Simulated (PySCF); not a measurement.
# Si4H7Br at 4 levels of theory: results, times and hardware

Si4H7Br (SMILES Br[SiH]1[SiH2][SiH2][SiH2]1) has 12 atoms, and is taken here as neutral and with spin multiplicity 1. An NMR calculation at the B3LYP/pcSseg-1 level (172 basis functions) took 19 s in PySCF, on 1 thread of an Arm Neoverse V1.

Neighbour distances: Si–Br 2.25 Å, Si–Si 2.35 to 2.37 Å, Si–H 1.49 to 1.50 Å. NMR calculations, run with PySCF 2.14.0 (with in-house routines). Settings: pcSseg-1 (172 functions); density fitting.
- KT3: 25 s on 1 thread of an Arm Neoverse V1; mean H shielding 26.95 ppm, HOMO–LUMO gap 4.21 eV
- PBE: 25 s on 1 thread of an Arm Neoverse V1; mean H shielding 26.59 ppm, HOMO–LUMO gap 4.14 eV
- B3LYP: 19 s on 1 thread of an Arm Neoverse V1; mean H shielding 27.06 ppm, HOMO–LUMO gap 5.64 eV
- PBE0: 39 s on 1 thread of an Arm Neoverse N1; mean H shielding 26.84 ppm, HOMO–LUMO gap 5.95 eV

With matching settings and hardware, B3LYP took about 0.75 times as long as PBE. A ratio under one can come from fewer iterations or a quieter host. No ratio to PBE is drawn for PBE0, since the runs differ in hardware.

Times are wall-clock times, each measured once on a shared host, where other jobs can slow it. The results hold for the settings shown, and need not be converged.
